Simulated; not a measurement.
# The cost of calculations on C4H8AlCl

C4H8AlCl (SMILES C=CC[CH2][AlH][Cl]) has 14 atoms, and is taken here as neutral and with spin multiplicity 1. A run at the r²SCAN-D4/def2-SVP level (132 basis functions) finished in 1.6 s, on 4 threads of an Arm Neoverse V2. Every run below took under ten seconds.

Neighbour distances include: Al–Cl 2.03 Å, Al–C 2.01 Å, C–C 1.33 to 1.56 Å, Al–H 1.54 Å. Single points, computed with an electronic-structure code. Each one ran with 4 threads of an Arm Neoverse V2.
- r²SCAN-D4 (def2-SVP, 132 functions; no search from other starts): 1.6 s; energy −859.42033 hartree
- HF (STO-3G, 46 functions): 0.14 s; energy −847.94031 hartree

No cost ratio is given, since the runs differ in settings.

The r²SCAN-D4/def2-SVP run was launched with `dft run input.yaml --threads 4 --pin off --max-ram 7830MiB --events-out events.jsonl --progress --plain --runs-dir runs`.

Times are wall-clock times, each measured once on a shared host, where other jobs can slow it. The program was a development build of December 2026, and later builds may differ in speed. Unless noted, its times include a search for a lower state from other starts. The results hold for the settings shown, and need not be converged.
